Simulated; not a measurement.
What PBE and CCSDT(Q) cost for AlSiH2

AlSiH2 has 4 atoms, and is taken here as neutral and with spin multiplicity 4, which need not be its ground state. A run at the CCSDT(Q)/cc-pVTZ level (96 basis functions) finished in 11 s, on one NVIDIA H100 GPU and 2 threads of an AMD EPYC 7R13 (Zen 3). Every run below took under five minutes.

Neighbour distances: Al–Si 2.51 Å, Si–H 1.50 Å. Single points, computed with an electronic-structure code.

Method    Basis                       Energy (hartree)  Correlation energy (hartree)  Wall time  Hardware                                            Notes
PBE       cc-pVTZ (96 functions)      −532.71711        –                             5.5 s      1 × NVIDIA H100 + 2 threads, AMD EPYC 7R13 (Zen 3)  unrestricted
r²SCAN    cc-pVTZ (96 functions)      −532.95411        –                             2.4 s      1 × NVIDIA H100 + 2 threads, AMD EPYC 7R13 (Zen 3)  unrestricted
HF        cc-pVTZ (96 functions)      −531.93361        –                             2.7 s      1 thread, AMD EPYC 7R13 (Zen 3)                     unrestricted
B3LYP     cc-pVTZ (96 functions)      −533.04292        –                             1.7 s      1 × NVIDIA H100 + 2 threads, AMD EPYC 7R13 (Zen 3)  unrestricted
PBE0      cc-pVTZ (96 functions)      −532.76896        –                             1.8 s      1 × NVIDIA H100 + 2 threads, AMD EPYC 7R13 (Zen 3)  unrestricted
ωB97M-V   cc-pVTZ (96 functions)      −532.94767        –                             3.0 s      1 × NVIDIA H100 + 2 threads, AMD EPYC 7R13 (Zen 3)  unrestricted
B2PLYP    cc-pVTZ (96 functions)      −532.75806        –                             2.0 s      1 × NVIDIA H100 + 2 threads, AMD EPYC 7R13 (Zen 3)  10 frozen orbitals; unrestricted
RPA@PBE   cc-pVTZ (96 functions)      −532.24006        −0.33375                      2.4 s      1 × NVIDIA H100 + 2 threads, AMD EPYC 7R13 (Zen 3)  10 frozen orbitals; unrestricted
CCSD(T)   cc-pVTZ (96 functions)      −532.11420        −0.18058                      3.8 s      1 × NVIDIA H100 + 2 threads, AMD EPYC 7R13 (Zen 3)  10 frozen orbitals; unrestricted
CCSD(T)   def2-QZVPP (200 functions)  −532.13045        −0.18956                      2.1 min    4 threads, Arm Neoverse V1                          10 frozen orbitals; unrestricted
CCSDT(Q)  cc-pVTZ (96 functions)      −532.11638        −0.18275                      11 s       1 × NVIDIA H100 + 2 threads, AMD EPYC 7R13 (Zen 3)  10 frozen orbitals; unrestricted
CCSDTQ    cc-pVDZ (46 functions)      −532.06782        −0.15806                      24 s       1 × NVIDIA H100 + 2 threads, AMD EPYC 7R13 (Zen 3)  10 frozen orbitals; restricted open-shell

No ratio to PBE/cc-pVTZ is drawn for the higher levels, because of different hardware or settings or searches for a lower state. CCSDT(Q)/cc-pVTZ lies 2.18 millihartree below CCSD(T)/cc-pVTZ.

Another geometry was used too. Neighbour distances: Al–Si 2.34 Å, Si–H 1.49 Å. The geometry need not be a minimum. Single points, computed with an electronic-structure code. Each run used 1 thread of an Arm Neoverse V1.

Method         Basis                     Energy (hartree)  Correlation energy (hartree)  Wall time  Notes
PBE            6-31G (30 functions)      −532.64503        –                             1.8 s      unrestricted
MP2            6-31++G** (58 functions)  −531.99722        −0.10823                      2.3 s      10 frozen orbitals; unrestricted; also forces
MRCISD+Q(5,5)  6-31G (30 functions)      −531.93038        –                             1.6 s      frozen core; restricted open-shell
full CI        6-31G (30 functions)      −531.93066        –                             2.6 min    10 frozen orbitals; restricted open-shell

No ratio to PBE/6-31G is drawn for MP2/6-31++G**, MRCISD+Q(5,5)/6-31G or full CI/6-31G, since the runs differ in settings.

The CCSDT(Q)/cc-pVTZ run was launched with:
    dft run in.yaml --threads 2 --pin off --events-out ev --progress --plain --max-ram 16896MiB --backend cuda --devices 0, --max-vram 18GiB

Times are wall-clock times, each measured once on a shared host, where other jobs can slow it. Other jobs may have used the GPU too. The times of the program are those of a development build of December 2026. Unless noted, its times include a search for a lower state from other starts. The results hold for the settings shown, and need not be converged.
